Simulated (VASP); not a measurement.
# How long does HSE06 take for Ca3Mg5O8?

The system is a periodic cell of composition Ca3Mg5O8. A run at the HSE06 level (64 atoms, 1×1×1 k mesh) needed 7.2 min in VASP, on one NVIDIA H100 GPU and 4 MPI ranks on an AMD EPYC 7R13 (Zen 3). Every run below took under ten minutes.

Cell: 64 atoms, space group P1, edges of 8.903 Å, angles of 90°, 11.03 Å³ per atom. Single points with forces and stress, computed with VASP 6.6.1. Settings: no spin polarisation.

| Method | Basis | k mesh | Gap (eV) | Pressure (GPa) | Largest force (eV/Å) | Wall time | Hardware | Notes |
| --- | --- | --- | --- | --- | --- | --- | --- | --- |
| PBEsol | PAW (Ca_sv, Mg, O), 600 eV | 1×1×1 shifted | 5.94 | 0.0 | 0.071 | 7.3 min | 1 MPI rank, AMD EPYC (Zen 5) |  |
| HSE06 | PAW (Ca_sv, Mg, O), 520 eV | 1×1×1 | 5.79 | 1.3 | 0.275 | 7.2 min | 1 × NVIDIA H100 + 4 MPI ranks, AMD EPYC 7R13 (Zen 3) | PRECFOCK = Fast |

No ratio is drawn from the two times, since the runs differ in hardware and settings. The time of HSE06 includes a first step with PBE, which took 2.0 min. A busy host probably lengthened the run of HSE06.

Each step of the HSE06 run was launched with `mpirun -np 4 vasp_gam > vasp.out`.

Each time is the wall time of a single run on a host shared with other jobs, which makes it rough. Other jobs may have used the GPU too. Gaps are read on the k mesh, which can miss the band edges. The 1×1×1 mesh is coarse, and a denser one would cost more. The results hold for the settings shown, and need not be converged.
